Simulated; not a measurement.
# Sc2InSb3 at 2 levels of theory: results, times and hardware

The system is a crystal of composition Sc2InSb3. A run at the r²SCAN level (6 atoms, 10×10×10 k mesh) needed 1.7 min, on 1 thread of an Arm Neoverse V2. Every run below took under five minutes.

Cell: 6 atoms, space group I4/mmm, edges of 9.772 Å, angles of 155.3°, 155.3° and 35.2°, 27.16 Å³ per atom. Single points with forces and stress, computed with an electronic-structure code. Settings: a 10×10×10 k mesh; no spin polarisation. Each run used 1 thread of an Arm Neoverse V2.

| Method | Basis | Gap (eV) | Pressure (GPa) | Largest force (eV/Å) | Wall time | Notes |
| --- | --- | --- | --- | --- | --- | --- |
| PBE | PAW, 420 eV | none | 0.0 | 0.008 | 3.6 min | also bands on a path, DOS, Bader charges, populations and fields on a grid |
| r²SCAN | PAW, 500 eV | none | −0.8 | 0.039 | 1.7 min |  |

No ratio is drawn from the two times, since the runs differ in settings.

The r²SCAN run was launched with `dft run input.yaml --threads 1 --pin off --max-ram 2560MiB --backend cpu --events-out ev --progress --plain --runs-dir out`.

Times are wall-clock times, each measured once on a shared host, where other jobs can slow it. The program was a development build of December 2026, and later builds may differ in speed. Results belong to these settings; their convergence is not shown here.
